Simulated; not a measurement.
Timings for C45H50O10: PBE, MP2 and more

C45H50O10 (SMILES COc1cc2c(OC)cc1Cc1cc(OC)c(cc1OC)Cc1cc(OC)c(cc1OC)Cc1cc(OC)c(cc1OC)Cc1cc(OC)c(cc1OC)C2) has 105 atoms, and is taken here as neutral and with spin multiplicity 1. A run at the MP2/def2-SVP level (1020 basis functions) needed 27 s, on one NVIDIA H100 GPU and 11 threads of an AMD EPYC 7R13 (Zen 3), building on an earlier run. Every run below took under a minute.

Neighbour distances: C–O 1.37 to 1.41 Å, C–C 1.40 to 1.52 Å, C–H 1.10 to 1.12 Å. Single points, computed with an electronic-structure code. Settings: no search from other starts. Each one ran with one NVIDIA H100 GPU and 11 threads of an AMD EPYC 7R13 (Zen 3).

Method     Basis                       Energy (hartree)  Correlation energy (hartree)  HOMO–LUMO gap (eV)  Wall time  Notes
PBE-D4     def2-TZVP (2005 functions)  −2495.07089       –                             3.17                19 s       density fitting; started from an earlier run
r²SCAN-D4  def2-SVP (1020 functions)   −2493.90410       –                             3.49                9.5 s      density fitting; started from an earlier run
HF         6-31G (595 functions)       −2480.61818       –                             10.65               7.0 s      density fitting
B3LYP-D4   6-31G (595 functions)       −2496.56603       –                             4.80                8.5 s      density fitting
PBE0-D4    def2-TZVP (2005 functions)  −2495.21391       –                             4.94                23 s       density fitting; started from an earlier run
MP2        def2-SVP (1020 functions)   −2487.68451       −7.88166                      –                   27 s       55 frozen orbitals; started from an earlier run

No ratio to PBE-D4/def2-TZVP is drawn for the higher levels, because of different settings or a start from an earlier run.

The MP2/def2-SVP run was launched with:
    dft run in.yaml --threads 11 --pin off --events-out ev --progress --plain --max-ram 174080MiB --backend cuda --devices 0, --max-vram 75GiB

Each time is the wall time of a single run on a shared host, where other jobs can slow it. The times of the program are those of a development build of December 2026. Results belong to these settings; their convergence is not shown here.
